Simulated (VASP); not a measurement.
# The cost of calculations on CsCdBO3

The system is a periodic cell of composition CsCdBO3. A run at the r²SCAN level (24 atoms, 3×3×3 k mesh) finished in 10 min in VASP, with 1 MPI rank on an Intel Xeon Platinum 8488C (Sapphire Rapids).

Cell: 24 atoms, space group P2_13, edges of 7.642 Å, angles of 90°, 18.59 Å³ per atom. Single points with forces, stress and field gradients, computed with VASP 6.6.1. Settings: a 3×3×3 k mesh.

| Method | Basis | Gap (eV) | Pressure (GPa) | Largest force (eV/Å) | Wall time | Hardware | Notes |
| --- | --- | --- | --- | --- | --- | --- | --- |
| PBE+SOC | PAW (B, Cd, Cs_sv, O), 520 eV | – | −0.1 | 0.041 | 3.3 min | 1 × NVIDIA H100 + 1 MPI rank, AMD EPYC 7R13 (Zen 3) | noncollinear spin; also populations |
| r²SCAN | PAW (B, Cd, Cs_sv, O), 580 eV | 2.16 | −2.8 | 0.284 | 10 min | 1 MPI rank, Intel Xeon Platinum 8488C (Sapphire Rapids) | no spin polarisation |

No cost ratio is given, since the runs differ in hardware and settings. The time of r²SCAN includes a first step with PBE, which took 3.3 min. A busy host probably lengthened the run of PBE+SOC.

Each step of the r²SCAN run was launched with `mpirun -np 1 vasp_std > vasp.out`.

Times are wall-clock times, each measured once on a host shared with other jobs, which makes it rough. Other jobs may have used the GPU too. Gaps are read on the k mesh, which can miss the band edges. The results hold for the settings shown, and need not be converged.
